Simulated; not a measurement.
# Timings for CH7GeNSi: HF and r²SCAN

CH7GeNSi has 11 atoms, and is taken here as neutral and with spin multiplicity 1. A run at the r²SCAN-D4/def2-SVP level (113 basis functions) finished in 2.7 s, on 2 threads of an Arm Neoverse V1. Every run below took under ten seconds.

Neighbour distances include: Ge–C 2.03 Å, Si–N 1.71 Å, C–N 1.44 Å, Ge–H 1.64 Å. Single points, computed with an electronic-structure code. Each one ran with 2 threads of an Arm Neoverse V1.
- r²SCAN-D4 (def2-SVP, 113 functions; no search from other starts): 2.7 s; energy −2462.99633 hartree
- HF (STO-3G, 44 functions): 0.24 s; energy −2432.50674 hartree

No cost ratio is given, since the runs differ in settings.

The r²SCAN-D4/def2-SVP run was launched with `dft run input.yaml --threads 2 --pin off --max-ram 4350MiB --events-out events.jsonl --progress --plain --runs-dir runs`.

Each time is the wall time of a single run on a shared host, where other jobs can slow it. The times of the program are those of a development build of December 2026. Unless noted, its times include a search for a lower state from other starts. Results belong to these settings; their convergence is not shown here.
